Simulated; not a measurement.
# C6H16MnN6 at 8 levels of theory: results, times and hardware

C6H16MnN6 has 29 atoms, and is taken here as neutral and with spin multiplicity 4, which need not be its ground state. A run at the RPA@PBE/def2-TZVP level (513 basis functions) needed 11 s, on one NVIDIA H100 GPU and 2 threads of an AMD EPYC 7R13 (Zen 3), building on an earlier run. Every run below took under a minute.

Neighbour distances include: Mn–N 2.13 to 2.37 Å, Mn–C 1.98 Å, C–N 1.19 to 1.48 Å, C–C 1.53 Å. Single points, run with an electronic-structure code. Settings: unrestricted; no search from other starts. Hardware for each run: one NVIDIA H100 GPU and 2 threads of an AMD EPYC 7R13 (Zen 3).

| Method | Basis | Energy (hartree) | Correlation energy (hartree) | Wall time | Notes |
| --- | --- | --- | --- | --- | --- |
| PBE-D4 | def2-TZVP (513 functions) | −1717.15174 | – | 5.5 s | density fitting; started from an earlier run |
| r²SCAN-D4 | def2-TZVP (513 functions) | −1717.72270 | – | 8.6 s | density fitting; started from an earlier run |
| HF | STO-3G (94 functions) | −1693.82070 | – | 3.1 s |  |
| HSE06-D4 | def2-TZVP (513 functions) | −1717.14898 | – | 9.5 s | density fitting; started from an earlier run |
| PBE0-D4 | def2-TZVP (513 functions) | −1717.18901 | – | 8.5 s | density fitting; started from an earlier run |
| r²SCANh-D4 | def2-TZVP (513 functions) | −1717.67403 | – | 10 s | density fitting; started from an earlier run |
| MP2 | def2-TZVP (513 functions) | −1715.89459 | −2.64989 | 9.5 s | 17 frozen orbitals; started from an earlier run |
| RPA@PBE | def2-TZVP (513 functions) | −1717.24103 | −4.23123 | 11 s | 17 frozen orbitals; started from an earlier run |

No ratio to PBE-D4/def2-TZVP is drawn for the higher levels, because of different settings or a start from an earlier run. ⟨S²⟩ of the unrestricted determinant reaches 5.03, against 3.75 for a pure spin state.

The RPA@PBE/def2-TZVP run was launched with `dft run in.yaml --threads 2 --pin off --events-out ev --progress --plain --max-ram 22528MiB --backend cuda --devices 0, --max-vram 18GiB`.

Each time is the wall time of a single run on a shared host, where other jobs can slow it. Other jobs may have used the GPU too. The times of the program are those of a development build of December 2026. The results hold for the settings shown, and need not be converged.
